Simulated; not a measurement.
# Timings for MgGeNH2Br: HF and r²SCAN

MgGeNH2Br (SMILES [Br][Ge]1=[NH+][MgH-]1) has 6 atoms, and is taken here as neutral and with spin multiplicity 1. A run at the r²SCAN-D4/def2-SVP level (106 basis functions) needed 1.7 s, on 2 threads of an Arm Neoverse V2.

Neighbour distances include: Ge–Br 2.39 Å, Mg–Ge 3.01 Å, Ge–N 1.77 Å, Mg–N 1.92 Å. Single points, computed with an electronic-structure code. Each one ran with 2 threads of an Arm Neoverse V2.
- r²SCAN-D4 (def2-SVP, 106 functions; no search from other starts): 1.7 s; energy −4906.49720 hartree
- HF (STO-3G, 52 functions): 0.24 s; energy −4848.50070 hartree

No cost ratio is given, since the runs differ in settings.

The r²SCAN-D4/def2-SVP run was launched with `dft run input.yaml --threads 2 --pin off --max-ram 4350MiB --events-out events.jsonl --progress --plain --runs-dir runs`.

Each time is the wall time of a single run on a shared host, where other jobs can slow it. The program was a development build of December 2026, and later builds may differ in speed. Unless noted, its times include a search for a lower state from other starts. The results hold for the settings shown, and need not be converged.
